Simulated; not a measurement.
# Timings for Zr2In: PBEsol and r²SCAN

The system is a crystal of composition Zr2In. A relaxation of cell and atoms at the r²SCAN level (6 atoms, 8×8×6 k mesh) finished in 2.3 min, on 2 threads of an Arm Neoverse V1, building on an earlier run.

Starting cell: 6 atoms, space group P6_3/mmc, edges of 4.924, 4.924 and 6.118 Å, angles of 90°, 90° and 60°, 21.41 Å³ per atom. Relaxation of cell and atoms, computed with an electronic-structure code. Further output: DOS, Bader charges, populations and fields on a grid. Settings: plane waves to 500 eV with PAW; an 8×8×6 k mesh; no spin polarisation; started from an earlier run. r²SCAN took 2.3 min on 2 threads of an Arm Neoverse V1. Result: relaxed volume 22.39 Å³/atom, no gap.

Starting cell: 6 atoms, space group P6_3/mmc, edges of 5.112, 5.112 and 6.384 Å, angles of 90°, 90° and 120°, 24.08 Å³ per atom. Relaxation of cell and atoms, run with an electronic-structure code. Settings: plane waves to 420 eV with PAW; a 6×6×4 k mesh; no spin polarisation. PBEsol took 37 s on 1 thread of an Arm Neoverse V1. Result: relaxed volume 21.56 Å³/atom, no gap.

The r²SCAN run was launched with `dft run input.yaml --threads 2 --pin off --max-ram 2560MiB --backend cpu --events-out ev --progress --plain --runs-dir out`.

Times are wall-clock times, each measured once on a shared host, where other jobs can slow it. The times of the program are those of a development build of December 2026. The results hold for the settings shown, and need not be converged.
